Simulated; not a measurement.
# CH6AlGaSn at 2 levels of theory: results, times and hardware

CH6AlGaSn has 10 atoms, and is taken here as neutral and with spin multiplicity 1. A run at the r²SCAN-D4/def2-SVP level (120 basis functions) took 3.6 s, on 2 threads of an Arm Neoverse V1.

Neighbour distances include: Al–Sn 2.98 Å, Sn–C 2.02 Å, Ga–Al 2.69 Å, Al–H 1.57 to 1.73 Å. Single points, run with an electronic-structure code. Hardware for each run: 2 threads of an Arm Neoverse V1.

| Method | Basis | Energy (hartree) | Wall time | Notes |
| --- | --- | --- | --- | --- |
| r²SCAN-D4 | def2-SVP (120 functions) | −2422.85556 | 3.6 s | no search from other starts; core potential |
| HF | STO-3G (65 functions) | −8143.76994 | 6.0 s |  |

No ratio is drawn from the two times, since the runs differ in settings.

The r²SCAN-D4/def2-SVP run was launched with `dft run input.yaml --threads 2 --pin off --max-ram 4350MiB --events-out events.jsonl --progress --plain --runs-dir runs`.

Each time is the wall time of a single run on a shared host, where other jobs can slow it. The program was a development build of December 2026, and later builds may differ in speed. Unless noted, its times include a search for a lower state from other starts. The results hold for the settings shown, and need not be converged.
